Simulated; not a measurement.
WS2F: results and run times by method

The system is a crystal of composition WS2F. A run at the r²SCAN level (4 atoms, 8×8×10 k mesh) needed 26 s, on 1 thread of an Arm Neoverse V1. Every run below took under five minutes.

Cell: 4 atoms, space group P4/mmm, edges of 4.635, 4.635 and 4.080 Å, angles of 90°, 21.91 Å³ per atom. Single points with forces and stress, computed with an electronic-structure code. Settings: an 8×8×10 k mesh; no spin polarisation. Each run used 1 thread of an Arm Neoverse V1.

Method  Basis        Gap (eV)  Pressure (GPa)  Wall time  Notes
PBE     PAW, 420 eV  none      0.0             76 s       also bands on a path, DOS, Bader charges, populations and fields on a grid
r²SCAN  PAW, 500 eV  none      −2.2            26 s

No cost ratio is given, since the runs differ in settings.

The r²SCAN run was launched with:
    dft run input.yaml --threads 1 --pin off --max-ram 2560MiB --backend cpu --events-out ev --progress --plain --runs-dir out

Each time is the wall time of a single run on a host shared with other jobs, which makes it rough. The times of the program are those of a development build of December 2026. Results belong to these settings; their convergence is not shown here.
